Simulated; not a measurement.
# Timings for C4H5FN2: HF and r²SCAN

C4H5FN2 (SMILES Cc1n[nH]cc1F) has 12 atoms, and is taken here as neutral and with spin multiplicity 1. A run at the r²SCAN-D4/def2-SVP level (123 basis functions) needed 3.9 s, on 2 threads of an Intel Xeon at 2.7 GHz.

Neighbour distances include: C–F 1.34 Å, N–N 1.33 Å, C–N 1.32 to 1.35 Å, C–C 1.38 to 1.49 Å. Single points, run with an electronic-structure code. Hardware for each run: 2 threads of an Intel Xeon at 2.7 GHz.

| Method | Basis | Energy (hartree) | Wall time | Notes |
| --- | --- | --- | --- | --- |
| r²SCAN-D4 | def2-SVP (123 functions) | −364.28825 | 3.9 s | no search from other starts |
| HF | STO-3G (40 functions) | −358.01032 | 0.41 s |  |

No ratio is drawn from the two times, since the runs differ in settings.

The r²SCAN-D4/def2-SVP run was launched with `dft run input.yaml --threads 2 --pin off --max-ram 4350MiB --events-out events.jsonl --progress --plain --runs-dir runs`.

Each time is the wall time of a single run on a shared host, where other jobs can slow it. The program was a development build of December 2026, and later builds may differ in speed. Unless noted, its times include a search for a lower state from other starts. The results hold for the settings shown, and need not be converged.
